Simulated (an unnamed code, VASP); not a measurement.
# CsIn at 2 levels of theory: results, times and hardware

The system is a crystal of composition CsIn. A relaxation of cell and atoms at the r²SCAN level (2 atoms, 8×8×8 k mesh) needed 58 s in the unnamed code, on 1 thread of an Arm Neoverse V2.

Starting cell: 2 atoms, space group Pm-3m, edges of 5.117 Å, angles of 90°, 66.99 Å³ per atom. Relaxation of cell and atoms, computed with the unnamed code. Settings: plane waves to 500 eV with PAW; an 8×8×8 k mesh; no spin polarisation. r²SCAN took 58 s on 1 thread of an Arm Neoverse V2. Result: relaxed volume 48.36 Å³/atom, no gap.

Another cell: 8 atoms, space group Pm-3m, edges of 4.618, 9.236 and 9.236 Å, angles of 90°, 49.24 Å³ per atom. Single point with fields on a grid, computed with VASP 6.6.1. Settings: plane waves to 500 eV with PAW (Cs_sv, In_d); a 6×4×4 k mesh; no spin polarisation; PBE. Result: no gap, pressure 0.0 GPa.

The r²SCAN run was launched with `dft run input.yaml --threads 1 --pin off --max-ram 2048MiB --backend cpu --events-out ev --progress --plain --runs-dir out`.

Each time is the wall time of a single run on a host shared with other jobs, which makes it rough. The unnamed code was a development build of December 2026, and later builds may differ in speed. Results belong to these settings; their convergence is not shown here.
